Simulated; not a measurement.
How long does CCSD(T) take for Be6O5?

Be6O5 has 11 atoms, and is taken here with a charge of +1 and with spin multiplicity 2. A run at the CCSD(T)/def2-SVP level (124 basis functions) took 2.3 min, on 4 threads of an Arm Neoverse V2, building on an earlier run. Every run below took under five minutes.

Neighbour distances: Be–O 1.39 to 1.45 Å. Single points, run with an electronic-structure code. Settings: unrestricted; no search from other starts; started from an earlier run. Each one ran with 4 threads of an Arm Neoverse V2.

Method     Basis                      Energy (hartree)  Correlation energy (hartree)  Wall time  Notes
PBE-D4     def2-TZVP (269 functions)  −464.49656        –                             4.8 s      also forces
revPBE-D4  def2-TZVP (269 functions)  −464.93730        –                             4.7 s
B97M-V     def2-TZVP (269 functions)  −465.09883        –                             20 s
r²SCAN-D4  def2-TZVP (269 functions)  −464.84008        –                             11 s
HF         def2-TZVP (269 functions)  −462.64012        –                             6.5 s
PBE0-D4    def2-TZVP (269 functions)  −464.50202        –                             8.0 s
MP2        def2-TZVP (269 functions)  −464.16024        −1.52011                      7.5 s      5 frozen orbitals
CCSD(T)    def2-SVP (124 functions)   −463.12934        −1.07599                      2.3 min    5 frozen orbitals

No ratio to PBE-D4/def2-TZVP is drawn for the higher levels, since the runs differ in settings.

The CCSD(T)/def2-SVP run was launched with:
    dft run in.yaml --threads 4 --pin off --events-out ev --progress --plain --max-ram 4787MiB

Times are wall-clock times, each measured once on a shared host, where other jobs can slow it. The program was a development build of December 2026, and later builds may differ in speed. The results hold for the settings shown, and need not be converged.
